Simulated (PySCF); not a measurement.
# C5H6F2O2 at 3 levels of theory: results, times and hardware

C5H6F2O2 (SMILES FC1(F)OCC12COC2) has 15 atoms, and is taken here as neutral and with spin multiplicity 1. A TDDFT calculation at the PBE0/def2-SVPD level (240 basis functions) needed 32 s in PySCF, on 1 thread of an Intel Xeon 6975P-C (Granite Rapids). Every run below took under a minute.

Neighbour distances: C–F 1.35 Å, C–O 1.37 to 1.44 Å, C–C 1.53 Å, C–H 1.09 Å. TDDFT calculations with polarisability, run with PySCF 2.14.0 (with in-house routines). Settings: density fitting. Each one ran with 1 thread of an Intel Xeon 6975P-C (Granite Rapids).

| Method | Basis | Lowest singlet excitation (eV) | HOMO–LUMO gap (eV) | Wall time | Notes |
| --- | --- | --- | --- | --- | --- |
| revPBE | cc-pVDZ (156 functions) | 6.58 | 6.48 | 22 s | 3 singlets; continuum solvent, acetone |
| B97-2 | def2-SVPD (240 functions) | 6.85 | 8.09 | 26 s | 1 singlet and 2 triplets |
| PBE0 | def2-SVPD (240 functions) | 6.84 | 8.33 | 32 s | 6 singlets and 2 triplets |

No ratio to revPBE/cc-pVDZ is drawn for B97-2/def2-SVPD or PBE0/def2-SVPD, since the runs differ in settings.

Each time is the wall time of a single run on a host shared with other jobs, which makes it rough. Results belong to these settings; their convergence is not shown here.
